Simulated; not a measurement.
# C3H7BS at 3 levels of theory: results, times and hardware

C3H7BS (SMILES BC1(S)CC1) has 12 atoms, and is taken here as neutral and with spin multiplicity 1. A run at the CCSD(T)/def2-SVP level (109 basis functions) needed 17 s, on 2 threads of an Intel Xeon at 2.5 GHz (Skylake/Cascade Lake). Every run below took under a minute.

Neighbour distances include: C–S 1.82 Å, C–C 1.48 to 1.55 Å, B–C 1.54 Å, S–H 1.36 Å. Single points, computed with an electronic-structure code. Hardware for each run: 2 threads of an Intel Xeon at 2.5 GHz (Skylake/Cascade Lake).
- MP2 (def2-TZVPP, 264 functions; 9 frozen orbitals): 16 s; energy −540.68551 hartree, correlation energy −0.78431 hartree
- CCSD(T) (def2-SVP, 109 functions; 9 frozen orbitals): 17 s; energy −540.32509 hartree, correlation energy −0.71487 hartree

No cost ratio is given, since the runs differ in settings.

Another geometry was used too. Neighbour distances include: C–S 1.83 Å, C–C 1.48 to 1.53 Å, B–C 1.53 Å, S–H 1.33 Å. Single point, run with an electronic-structure code. Settings: def2-SVP (109 functions); no search from other starts. r²SCAN-D4 took 4.8 s on 2 threads of an Intel Xeon at 2.5 GHz (Skylake/Cascade Lake). Result: energy −541.16469 hartree, HOMO–LUMO gap 3.48 eV.

The CCSD(T)/def2-SVP run was launched with `dft run input.yaml --threads 2 --pin off --max-ram 5220MiB --events-out events.jsonl --progress --plain --runs-dir runs`.

Each time is the wall time of a single run on a host shared with other jobs, which makes it rough. The program was a development build of December 2026, and later builds may differ in speed. Unless noted, its times include a search for a lower state from other starts. The results hold for the settings shown, and need not be converged.
